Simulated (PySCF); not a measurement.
# C4H10Zn: results and run times by method

C4H10Zn has 15 atoms, and is taken here as neutral and with spin multiplicity 1. A run at the CCSD(T)/def2-SVP level (137 basis functions) finished in 4.8 min in PySCF, on 2 threads of an AMD EPYC 7R43 (Zen 3).

Neighbour distances: Zn–C 1.96 to 2.19 Å, C–C 1.41 to 1.52 Å, Zn–H 1.68 Å, C–H 1.08 to 1.10 Å. The geometry comes from a search for a transition state. Single points, run with PySCF 2.14.0. Settings: density fitting. Hardware for each run: 2 threads of an AMD EPYC 7R43 (Zen 3).

| Method | Basis | Energy (hartree) | Correlation energy (hartree) | HOMO–LUMO gap (eV) | Dipole (D) | Wall time | Notes |
| --- | --- | --- | --- | --- | --- | --- | --- |
| PBE-D4 | def2-TZVPP (328 functions) | −1937.32319 | – | 3.42 | 1.04 | 40 s |  |
| SVWN5 | def2-TZVPP (328 functions) | −1933.42035 | – | 3.35 | 0.94 | 31 s |  |
| r²SCAN-D4 | def2-TZVPP (328 functions) | −1937.69768 | – | 3.83 | 1.21 | 78 s |  |
| B3LYP-D4 | def2-TZVPP (328 functions) | −1937.88503 | – | 4.90 | 1.31 | 28 s |  |
| PBE0-D4 | def2-TZVPP (328 functions) | −1937.36536 | – | 5.32 | 1.38 | 25 s |  |
| ωB97M-V | def2-TZVPP (328 functions) | −1937.60427 | – | 9.13 | 1.62 | 2.7 min |  |
| B2PLYP | def2-TZVPP (328 functions) | −1937.46532 | – | – | – | 30 s | 9 frozen orbitals |
| MP2 | def2-TZVPP (328 functions) | −1936.60821 | −1.57465 | – | – | 9.3 s | 9 frozen orbitals |
| CCSD(T) | def2-SVP (137 functions) | −1935.65964 | −1.04298 | – | – | 4.8 min | 9 frozen orbitals |

On like hardware and at like settings, ωB97M-V/def2-TZVPP took about 4.1 times as long as PBE-D4/def2-TZVPP, B2PLYP/def2-TZVPP about 0.74 times and MP2/def2-TZVPP about 0.23 times. A ratio under one can come from fewer iterations or a quieter host. No ratio to PBE-D4/def2-TZVPP is drawn for B3LYP-D4/def2-TZVPP, PBE0-D4/def2-TZVPP or CCSD(T)/def2-SVP, because of different settings or possibly different loads on the hosts.

The CCSD(T)/def2-SVP run was launched with `python input.py`.

Each time is the wall time of a single run on a shared host, where other jobs can slow it. Results belong to these settings; their convergence is not shown here.
